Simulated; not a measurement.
# InGeSi2H at 2 levels of theory: results, times and hardware

InGeSi2H has 5 atoms, and is taken here as neutral and with spin multiplicity 1. A run at the r²SCAN-D4/def2-SVP level (99 basis functions) took 2.2 s, on 1 thread of an Intel Xeon 6975P-C (Granite Rapids). Every run below took under ten seconds.

Neighbour distances: In–Ge 2.93 Å, In–Si 2.82 Å, Ge–Si 2.45 to 2.56 Å, Si–Si 2.35 Å. No bond of normal length joins InGeSi2 and H, which come within 2.29 Å. Single points, computed with an electronic-structure code. Each one ran with 1 thread of an Intel Xeon 6975P-C (Granite Rapids).

| Method | Basis | Energy (hartree) | HOMO–LUMO gap (eV) | Wall time | Notes |
| --- | --- | --- | --- | --- | --- |
| r²SCAN-D4 | def2-SVP (99 functions) | −2846.19572 | 0.28 | 2.2 s | no search from other starts; core potential |
| HF | STO-3G (64 functions) | −8306.15356 | – | 2.1 s |  |

No cost ratio is given, since the runs differ in settings.

The r²SCAN-D4/def2-SVP run was launched with `dft run input.yaml --threads 1 --pin off --max-ram 2610MiB --events-out events.jsonl --progress --plain --runs-dir runs`.

Each time is the wall time of a single run on a host shared with other jobs, which makes it rough. The program was a development build of December 2026, and later builds may differ in speed. Unless noted, its times include a search for a lower state from other starts. Results belong to these settings; their convergence is not shown here.
